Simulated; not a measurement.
# Timings for Sr4Se4: PBE, PBE0 and more

Sr4Se4 has 8 atoms, and is taken here as neutral and with spin multiplicity 1. A run at the PBE0-D4/def2-TZVP level (324 basis functions) finished in 35 s, on 4 threads of an Arm Neoverse V1, building on an earlier run. Every run below took under a minute.

Neighbour distances: Sr–Sr 3.98 to 4.13 Å, Sr–Se 2.72 to 3.22 Å. Single points, computed with an electronic-structure code. Settings: def2-TZVP (324 functions); no search from other starts; core potential; started from an earlier run. Each one ran with 4 threads of an Arm Neoverse V1.

| Method | Energy (hartree) | HOMO–LUMO gap (eV) | Dipole (D) | Wall time | Notes |
| --- | --- | --- | --- | --- | --- |
| PBE-D4 | −9728.11752 | 1.03 | 14.98 | 17 s | also forces |
| r²SCAN-D4 | −9729.57932 | 1.52 | – | 30 s |  |
| PBE0-D4 | −9728.40576 | 2.33 | – | 35 s |  |

No ratio to PBE-D4 is drawn for r²SCAN-D4 or PBE0-D4, since the runs differ in settings.

The PBE0-D4 run was launched with `dft run in.yaml --threads 4 --pin off --events-out ev --progress --plain --max-ram 6963MiB`.

Times are wall-clock times, each measured once on a host shared with other jobs, which makes it rough. The times of the program are those of a development build of December 2026. The results hold for the settings shown, and need not be converged.
